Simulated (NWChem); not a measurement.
# C2H6FOV at 2 levels of theory: results, times and hardware

C2H6FOV (SMILES [CH3][V]([CH3])(=[O])[F]) has 11 atoms, and is taken here as neutral and with spin multiplicity 1. A run at the PBE0/def2-SVP level (117 basis functions) finished in 47 s in NWChem, on 1 thread of an Intel Xeon 6975P-C (Granite Rapids).

Neighbour distances: V–F 1.73 Å, V–O 1.55 Å, V–C 2.00 Å, C–H 1.09 Å. Single points with forces, computed with NWChem 7.3.0. Settings: def2-SVP (117 functions). Each run used 1 thread of an Intel Xeon 6975P-C (Granite Rapids).

| Method | Energy (hartree) | HOMO–LUMO gap (eV) | Dipole (D) | Wall time |
| --- | --- | --- | --- | --- |
| HF | −1196.01207 | 13.65 | 3.43 | 48 s |
| PBE0 | −1198.16039 | 5.92 | 2.46 | 47 s |

No cost ratio is given, since the runs differ in settings.

The PBE0 run was launched with `python run.py`.

Times are wall-clock times, each measured once on a host shared with other jobs, which makes it rough. The results hold for the settings shown, and need not be converged.
